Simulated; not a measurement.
CH5BN: results and run times by method

CH5BN has 8 atoms, and is taken here with a charge of −1 and with spin multiplicity 1. A run at the r²SCAN-D4/def2-SVPD level (100 basis functions) finished in 4.2 s, on 2 threads of an AMD EPYC (Zen 3).

Neighbour distances: B–C 1.34 Å, N–H 1.02 Å, C–H 1.08 Å, B–H 1.18 Å. No bond of normal length joins CH2B, NH2 and H, which come within 1.30 Å. Single points, computed with an electronic-structure code. Each one ran with 2 threads of an AMD EPYC (Zen 3).

Method     Basis                      Energy (hartree)  Wall time  Notes
r²SCAN-D4  def2-SVPD (100 functions)  −120.46343        4.2 s      no search from other starts
HF         STO-3G (20 functions)      −118.07717        0.46 s

No ratio is drawn from the two times, since the runs differ in settings.

The r²SCAN-D4/def2-SVPD run was launched with:
    dft run input.yaml --threads 2 --pin off --max-ram 4350MiB --events-out events.jsonl --progress --plain --runs-dir runs

Times are wall-clock times, each measured once on a host shared with other jobs, which makes it rough. The program was a development build of December 2026, and later builds may differ in speed. Unless noted, its times include a search for a lower state from other starts. Results belong to these settings; their convergence is not shown here.
